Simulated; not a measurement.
# Timings for In4BiF: PBE and r²SCAN

The system is a crystal of composition In4BiF. A run at the r²SCAN level (6 atoms, 12×12×12 k mesh) took 3.3 min, on 1 thread of an Intel Xeon Platinum 8259CL (Cascade Lake). Every run below took under five minutes.

Cell: 6 atoms, space group R-3m, edges of 10.472 Å, angles of 27.1°, 35.08 Å³ per atom. Single points with forces and stress, run with an electronic-structure code. Settings: a 12×12×12 k mesh; no spin polarisation. Each run used 1 thread of an Intel Xeon Platinum 8259CL (Cascade Lake).

| Method | Basis | Gap (eV) | Pressure (GPa) | Largest force (eV/Å) | Wall time | Notes |
| --- | --- | --- | --- | --- | --- | --- |
| PBE | PAW, 420 eV | none | 0.0 | 0.003 | 4.8 min | also DOS, populations and fields on a grid |
| r²SCAN | PAW, 500 eV | none | −1.3 | 0.210 | 3.3 min |  |

No cost ratio is given, since the runs differ in settings.

The r²SCAN run was launched with `dft run input.yaml --threads 1 --pin off --max-ram 2560MiB --backend cpu --events-out ev --progress --plain --runs-dir out`.

Each time is the wall time of a single run on a shared host, where other jobs can slow it. The program was a development build of December 2026, and later builds may differ in speed. Results belong to these settings; their convergence is not shown here.
